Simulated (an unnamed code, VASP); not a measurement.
# How long does r²SCAN take for H6F6?

The system is a disordered cell of composition H6F6. A run at the r²SCAN level (12 atoms, 1×1×1 k mesh) took 61 s in VASP, with 1 MPI rank on an Intel Xeon (Emerald Rapids).

Starting cell: 12 atoms, edges of 5.465 Å, angles of 90°, 13.60 Å³ per atom. Relaxation of the atoms, run with the unnamed code. Further output: fields on a grid. Settings: plane waves to 420 eV with PAW; a 1×1×1 k mesh; no spin polarisation; PBE-D3(BJ). Result: gap 6.61 eV.

Another structure of this composition: 12 atoms, edges of 6.425 Å, angles of 90°, 22.10 Å³ per atom. Single point with forces and stress, computed with VASP 6.6.1. Settings: plane waves to 580 eV with PAW (F, H); a 1×1×1 k mesh; no spin polarisation. r²SCAN took 61 s with 1 MPI rank on an Intel Xeon (Emerald Rapids). Result: pressure −0.3 GPa, largest force 0.363 eV/Å.

The time of r²SCAN includes a first step with PBE, which took 12 s.

Each step of the r²SCAN run was launched with `mpirun -np 1 vasp_gam > vasp.out`.

Times are wall-clock times, each measured once on a host shared with other jobs, which makes it rough. Gaps lie between the cell's highest filled and lowest empty level on the k mesh. The 1×1×1 mesh is coarse, and a denser one would cost more. The results hold for the settings shown, and need not be converged.
